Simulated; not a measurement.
# What PBE and PBE0 cost for C16H16S3Se

C16H16S3Se (SMILES [SeH]CCCCc1ccc(-c2ccc(-c3cccs3)s2)s1) has 36 atoms, and is taken here as neutral and with spin multiplicity 3, which need not be its ground state. A run at the PBE0-D4/def2-TZVP level (751 basis functions) took 12 s, on one NVIDIA H100 GPU and 2 threads of an AMD EPYC 7R13 (Zen 3). Every run below took under a minute.

Neighbour distances include: C–Se 1.97 Å, C–S 1.72 to 1.75 Å, C–C 1.38 to 1.53 Å, Se–H 1.47 Å. Single points, run with an electronic-structure code. Settings: def2-TZVP (751 functions); unrestricted; no search from other starts; density fitting. Hardware for each run: one NVIDIA H100 GPU and 2 threads of an AMD EPYC 7R13 (Zen 3).

| Method | Energy (hartree) | Wall time | Notes |
| --- | --- | --- | --- |
| PBE-D4 | −4214.02880 | 7.0 s | started from an earlier run |
| PBE0-D4 | −4214.24643 | 12 s |  |

No cost ratio is given, since the runs differ in settings.

The PBE0-D4 run was launched with `dft run in.yaml --threads 2 --pin off --events-out ev --progress --plain --max-ram 22528MiB --backend cuda --devices 0, --max-vram 18GiB`.

Times are wall-clock times, each measured once on a shared host, where other jobs can slow it. Other jobs may have used the GPU too. The program was a development build of December 2026, and later builds may differ in speed. The results hold for the settings shown, and need not be converged.
